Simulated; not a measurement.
# Timings for CH3BFSn: r²SCAN, CCSD(T) and more

CH3BFSn (SMILES [CH3][Sn]=[B]F) has 7 atoms, and is taken here as neutral and with spin multiplicity 2. A run at the CCSD(T)/def2-SVP level (83 basis functions) took 20 s, on 2 threads of an Arm Neoverse V2. Every run below took under a minute.

Neighbour distances: Sn–C 2.23 Å, B–Sn 2.23 Å, B–F 1.28 Å, C–H 1.10 Å. Single points, run with an electronic-structure code. Settings: unrestricted; core potential. Each one ran with 2 threads of an Arm Neoverse V2.

| Method | Basis | Energy (hartree) | Correlation energy (hartree) | Dipole (D) | Wall time | Notes |
| --- | --- | --- | --- | --- | --- | --- |
| PBE0 | def2-TZVPD (197 functions) | −378.77892 | – | 0.74 | 11 s | also forces |
| MP2 | def2-TZVPP (185 functions) | −377.95833 | −0.81542 | – | 12 s | 7 frozen orbitals |
| CCSD(T) | def2-SVP (83 functions) | −377.47709 | −0.54493 | – | 20 s | 7 frozen orbitals |

No ratio to PBE0/def2-TZVPD is drawn for MP2/def2-TZVPP or CCSD(T)/def2-SVP, since the runs differ in settings.

Another geometry was used too. Neighbour distances: Sn–C 2.26 Å, B–Sn 2.17 Å, B–F 1.28 Å, C–H 1.08 to 1.09 Å. Single point, computed with an electronic-structure code. Settings: def2-SVP (83 functions); unrestricted; no search from other starts; core potential. r²SCAN-D4 took 3.3 s on 2 threads of an Arm Neoverse V2. Result: energy −378.74524 hartree.

The CCSD(T)/def2-SVP run was launched with `dft run input.yaml --threads 2 --pin off --max-ram 4350MiB --events-out events.jsonl --progress --plain --runs-dir runs`.

Each time is the wall time of a single run on a shared host, where other jobs can slow it. The program was a development build of December 2026, and later builds may differ in speed. Unless noted, its times include a search for a lower state from other starts. The results hold for the settings shown, and need not be converged.
